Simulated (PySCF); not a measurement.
# Timings for C3H14OSi3: KT3 and PBE0

C3H14OSi3 (SMILES CC(C)O[SiH]([SiH3])[SiH3]) has 21 atoms, and is taken here as neutral and with spin multiplicity 1. An NMR calculation at the PBE0/pcSseg-1 level (210 basis functions) finished in 69 s in PySCF, on 1 thread of an Arm Neoverse N1. Every run below took under five minutes.

Neighbour distances include: Si–Si 2.34 to 2.36 Å, Si–O 1.67 Å, C–O 1.42 Å, C–C 1.52 Å. NMR calculations, run with PySCF 2.14.0 (with in-house routines). Settings: pcSseg-1 (210 functions); density fitting. Each run used 1 thread of an Arm Neoverse N1.
- KT3: 83 s; mean C shielding 140.8 ppm, mean H shielding 28.71 ppm, HOMO–LUMO gap 5.10 eV
- PBE0 (continuum solvent, methanol): 69 s; mean C shielding 143.4 ppm, mean H shielding 28.59 ppm, HOMO–LUMO gap 7.06 eV

No cost ratio is given, since the runs differ in settings.

Each time is the wall time of a single run on a shared host, where other jobs can slow it. Results belong to these settings; their convergence is not shown here.
